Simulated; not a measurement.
The cost of calculations on CH4InN

CH4InN has 7 atoms, and is taken here as neutral and with spin multiplicity 1. A run at the r²SCAN-D4/def2-SVP level (74 basis functions) needed 1.8 s, on 1 thread of an Arm Neoverse V2.

Neighbour distances: In–N 2.08 Å, C–N 1.24 Å, C–H 1.11 Å. No bond of normal length joins CH2InN, H and H, which come within 0.81 Å. Single points, computed with an electronic-structure code. Each run used 1 thread of an Arm Neoverse V2.

Method     Basis                    Energy (hartree)  Wall time  Notes
r²SCAN-D4  def2-SVP (74 functions)  −285.27814        1.8 s      no search from other starts; core potential
HF         STO-3G (41 functions)    −5776.22115       0.40 s

No ratio is drawn from the two times, since the runs differ in settings.

The r²SCAN-D4/def2-SVP run was launched with:
    dft run input.yaml --threads 1 --pin off --max-ram 2610MiB --events-out events.jsonl --progress --plain --runs-dir runs

Times are wall-clock times, each measured once on a host shared with other jobs, which makes it rough. The program was a development build of December 2026, and later builds may differ in speed. Unless noted, its times include a search for a lower state from other starts. Results belong to these settings; their convergence is not shown here.
